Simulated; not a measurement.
# The cost of calculations on C6H3NOS

C6H3NOS (SMILES C#Cc1cnc(C=O)s1) has 12 atoms, and is taken here as neutral and with spin multiplicity 1. A run at the CCSD(T)/def2-SVP level (145 basis functions) took 3.7 min, on 2 threads of an AMD EPYC (Zen 3). Every run below took under five minutes.

Neighbour distances include: C–S 1.74 to 1.75 Å, C–O 1.21 Å, C–N 1.31 to 1.35 Å, C–C 1.21 to 1.48 Å. Single points, computed with an electronic-structure code. Hardware for each run: 2 threads of an AMD EPYC (Zen 3).

| Method | Basis | Energy (hartree) | Correlation energy (hartree) | Wall time | Notes |
| --- | --- | --- | --- | --- | --- |
| MP2 | def2-TZVPP (332 functions) | −757.36733 | −1.51737 | 74 s | 13 frozen orbitals |
| CCSD(T) | def2-SVP (145 functions) | −756.62196 | −1.32235 | 3.7 min | 13 frozen orbitals |

No cost ratio is given, since the runs differ in settings.

Another geometry was used too. Neighbour distances include: C–S 1.73 to 1.76 Å, C–O 1.21 Å, C–N 1.30 to 1.33 Å, C–C 1.20 to 1.45 Å. Single point, computed with an electronic-structure code. Settings: def2-SVP (145 functions); no search from other starts. r²SCAN-D4 took 11 s on 2 threads of an AMD EPYC (Zen 3). Result: energy −757.90977 hartree, HOMO–LUMO gap 2.99 eV.

The CCSD(T)/def2-SVP run was launched with `dft run input.yaml --threads 2 --pin off --max-ram 5220MiB --events-out events.jsonl --progress --plain --runs-dir runs`.

Each time is the wall time of a single run on a shared host, where other jobs can slow it. The times of the program are those of a development build of December 2026. Unless noted, its times include a search for a lower state from other starts. The results hold for the settings shown, and need not be converged.
